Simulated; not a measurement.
C8H11N5 at 2 levels of theory: results, times and hardware

C8H11N5 (SMILES CCn1cc[n+](C)c1.N#C[N-]C#N) has 24 atoms, and is taken here as neutral and with spin multiplicity 3, which need not be its ground state. A run at the PBE0-D4/def2-TZVP level (469 basis functions) needed 61 s, on 4 threads of an Arm Neoverse V1.

Neighbour distances: C–N 1.19 to 1.47 Å, C–C 1.37 to 1.53 Å, C–H 1.09 to 1.11 Å. No bond of normal length joins C6H11N2 and C2N3, which come within 2.34 Å. Single points, computed with an electronic-structure code. Settings: def2-TZVP (469 functions); unrestricted; no search from other starts. Each run used 4 threads of an Arm Neoverse V1.

Method   Energy (hartree)  Wall time  Notes
PBE-D4   −584.56238        24 s       started from an earlier run
PBE0-D4  −584.56667        61 s

No ratio is drawn from the two times, since the runs differ in settings.

The PBE0-D4 run was launched with:
    dft run in.yaml --threads 4 --pin off --events-out ev --progress --plain --max-ram 6963MiB

Each time is the wall time of a single run on a host shared with other jobs, which makes it rough. The program was a development build of December 2026, and later builds may differ in speed. The results hold for the settings shown, and need not be converged.
